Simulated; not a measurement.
# Timings for Ga27SiAs27: PBE, HSE06 and more

The system is a supercell of composition Ga27SiAs27. A run at the HSE06 level (55 atoms, 1×1×1 shifted k mesh) needed 48 s, on one NVIDIA H100 GPU and 2 threads of an AMD EPYC 7R13 (Zen 3), building on an earlier run. Every run below took under a minute.

Cell: 55 atoms, edges of 12.017 Å, angles of 60°, 22.31 Å³ per atom. Single points with forces, run with an electronic-structure code. Settings: no spin polarisation. Each run used one NVIDIA H100 GPU and 2 threads of an AMD EPYC 7R13 (Zen 3).
- PBE (plane waves to 420 eV with PAW (an earlier set); 2×2×2 shifted mesh; started from an earlier run; also populations and analysis of states): 17 s; gap 0.02 eV, largest force 0.027 eV/Å
- r²SCAN (plane waves to 500 eV with PAW (an earlier set); 2×2×2 shifted mesh): 7.2 s; gap 0.12 eV, largest force 0.118 eV/Å
- HSE06 (plane waves to 420 eV with PAW (an earlier set); 1×1×1 shifted mesh; started from an earlier run; also populations and analysis of states): 48 s; largest force 0.625 eV/Å

No ratio to PBE is drawn for r²SCAN or HSE06, since the runs differ in settings. At one k point in this cell, the results of HSE06 may be off.

Each time is the wall time of a single run on a shared host, where other jobs can slow it. Other jobs may have used the GPU too. The times of the program are those of a development build of December 2026. Gaps lie between the cell's highest filled and lowest empty level on the k mesh. The results hold for the settings shown, and need not be converged.
